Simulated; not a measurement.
CH4NNaO: results and run times by method

CH4NNaO has 8 atoms, and is taken here as neutral and with spin multiplicity 1. A run at the CCSD(T)/def2-TZVP level (149 basis functions) took 65 s, on 1 thread of an Arm Neoverse V1. Every run below took under five minutes.

Neighbour distances include: Na–O 2.23 Å, Na–C 3.01 Å, C–O 1.21 Å, C–N 1.33 Å. Single points, run with an electronic-structure code. Each one ran with 1 thread of an Arm Neoverse V1.

Method     Basis                    Energy (hartree)  Wall time  Notes
r²SCAN-D4  def2-SVP (77 functions)  −332.45540        2.1 s      no search from other starts
HF         STO-3G (28 functions)    −327.04610        0.14 s

No cost ratio is given, since the runs differ in settings.

Another geometry was used too. Neighbour distances include: Na–O 2.25 Å, Na–C 3.01 Å, C–O 1.24 Å, C–N 1.34 Å. Single point, run with an electronic-structure code. Settings: def2-TZVP (149 functions). CCSD(T) (4 frozen orbitals) took 65 s on 1 thread of an Arm Neoverse V1. Result: energy −332.26193 hartree, correlation energy −0.83744 hartree.

The CCSD(T)/def2-TZVP run was launched with:
    dft run input.yaml --threads 1 --pin off --max-ram 2610MiB --events-out events.jsonl --progress --plain --runs-dir runs

Each time is the wall time of a single run on a shared host, where other jobs can slow it. The program was a development build of December 2026, and later builds may differ in speed. Unless noted, its times include a search for a lower state from other starts. Results belong to these settings; their convergence is not shown here.
